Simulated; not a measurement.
# In14P13H34: results and run times by method

In14P13H34 has 61 atoms, and is taken here with a charge of −1 and with spin multiplicity 3, which need not be its ground state. A run at the PBE0-D4/def2-TZVP level (1385 basis functions) took 80 s, on one NVIDIA H100 GPU and 11 threads of an AMD EPYC 7R13 (Zen 3). Every run below took under five minutes.

Neighbour distances: In–P 2.53 to 2.68 Å, In–H 1.74 to 1.77 Å, P–H 1.43 to 1.44 Å. Single points, run with an electronic-structure code. Settings: def2-TZVP (1385 functions); unrestricted; no search from other starts; density fitting; core potential. Hardware for each run: one NVIDIA H100 GPU and 11 threads of an AMD EPYC 7R13 (Zen 3).

| Method | Energy (hartree) | Wall time | Notes |
| --- | --- | --- | --- |
| PBE-D4 | −7118.66567 | 26 s | started from an earlier run |
| PBE0-D4 | −7119.05018 | 80 s |  |

No cost ratio is given, since the runs differ in settings.

The PBE0-D4 run was launched with `dft run in.yaml --threads 11 --pin off --events-out ev --progress --plain --max-ram 174080MiB --backend cuda --devices 0, --max-vram 75GiB`.

Times are wall-clock times, each measured once on a host shared with other jobs, which makes it rough. The program was a development build of December 2026, and later builds may differ in speed. The results hold for the settings shown, and need not be converged.
